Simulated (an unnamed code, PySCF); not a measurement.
# C5H11N at 3 levels of theory: results, times and hardware

C5H11N (SMILES CNC1CCC1) has 17 atoms, and is taken here as neutral and with spin multiplicity 1.

Neighbour distances: C–N 1.44 to 1.45 Å, C–C 1.54 Å, N–H 1.02 Å, C–H 1.09 to 1.10 Å. Single points, computed with the unnamed code. Each one ran with 4 threads of an Arm Neoverse V2.

| Method | Basis | Energy (hartree) | Wall time | Notes |
| --- | --- | --- | --- | --- |
| r²SCAN-D4 | def2-SVP (139 functions) | −251.52350 | 1.6 s | no search from other starts |
| HF | STO-3G (41 functions) | −247.16259 | 0.14 s |  |

No cost ratio is given, since the runs differ in settings.

Another geometry was used too. Neighbour distances: C–N 1.45 Å, C–C 1.54 to 1.55 Å, N–H 1.01 Å, C–H 1.09 to 1.10 Å. NMR calculation, computed with PySCF 2.14.0 (with in-house routines). Settings: pcSseg-1 (157 functions); density fitting; PBE0. Result: mean C shielding 155.7 ppm, mean H shielding 29.52 ppm, HOMO–LUMO gap 7.37 eV.

The r²SCAN-D4/def2-SVP run was launched with `dft run input.yaml --threads 4 --pin off --max-ram 8700MiB --events-out events.jsonl --progress --plain --runs-dir runs`.

Each time is the wall time of a single run on a host shared with other jobs, which makes it rough. The unnamed code was a development build of December 2026, and later builds may differ in speed. Unless noted, its times include a search for a lower state from other starts. The results hold for the settings shown, and need not be converged.
